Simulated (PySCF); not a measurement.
# Timings for C4H7NO: B97-D, PBE0 and more

C4H7NO (SMILES CCOC1=NC1) has 13 atoms, and is taken here as neutral and with spin multiplicity 1. An NMR calculation at the PBE0/pcSseg-1 level (137 basis functions) needed 16 s in PySCF, on 1 thread of an Intel Xeon Platinum 8375C (Ice Lake). Every run below took under a minute.

Neighbour distances: C–O 1.29 to 1.44 Å, C–N 1.26 to 1.51 Å, C–C 1.45 to 1.52 Å, C–H 1.08 to 1.10 Å. NMR calculations, computed with PySCF 2.14.0 (with in-house routines). Settings: density fitting. Each run used 1 thread of an Intel Xeon Platinum 8375C (Ice Lake).

| Method | Basis | Mean C shielding (ppm) | Mean H shielding (ppm) | HOMO–LUMO gap (eV) | Wall time | Notes |
| --- | --- | --- | --- | --- | --- | --- |
| B97-D | def2-TZVP (228 functions) | 111.9 | 29.45 | 5.99 | 19 s | continuum solvent, tetrahydrofuran |
| LC-ωPBE | pcSseg-1 (137 functions) | 116.1 | 29.13 | 13.66 | 13 s | continuum solvent, methanol |
| PBE0 | pcSseg-1 (137 functions) | 113.2 | 29.21 | 8.45 | 16 s | also field gradients and fields on a grid |

No ratio to B97-D/def2-TZVP is drawn for LC-ωPBE/pcSseg-1 or PBE0/pcSseg-1, since the runs differ in settings.

Each time is the wall time of a single run on a host shared with other jobs, which makes it rough. Results belong to these settings; their convergence is not shown here.
